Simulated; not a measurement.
# The cost of calculations on Ti18ZnC2H8O37

The system is a slab of composition Ti18ZnC2H8O37. A run at the HSE06-D3(BJ) level (66 atoms, 3×2×1 k mesh) needed 50 s, on one NVIDIA H100 GPU and 4 threads of an AMD EPYC 7R13 (Zen 3). Every run below took under a minute.

Cell: 66 atoms, edges of 6.497, 8.877 and 24.527 Å, angles of 90°. Single points, run with an electronic-structure code. Settings: a 3×2×1 k mesh; no spin polarisation. Hardware for each run: one NVIDIA H100 GPU and 4 threads of an AMD EPYC 7R13 (Zen 3).

| Method | Basis | Gap (eV) | Largest force (eV/Å) | Wall time | Notes |
| --- | --- | --- | --- | --- | --- |
| PBE-D3(BJ) | PAW, 420 eV | 1.61 | 2.957 | 5.7 s | also forces |
| r²SCAN+rVV10 | PAW, 500 eV | 1.76 | 3.215 | 13 s | also forces |
| HSE06-D3(BJ) | PAW, 420 eV | 2.70 | – | 50 s |  |

No ratio to PBE-D3(BJ) is drawn for r²SCAN+rVV10 or HSE06-D3(BJ), since the runs differ in settings. The gap is 1.09 eV wider with HSE06-D3(BJ) than with PBE-D3(BJ). The forces show that the atoms are well away from equilibrium.

Each time is the wall time of a single run on a host shared with other jobs, which makes it rough. Other jobs may have used the GPU too. The times of the program are those of a development build of December 2026. Gaps lie between the cell's highest filled and lowest empty level on the k mesh. Results belong to these settings; their convergence is not shown here.
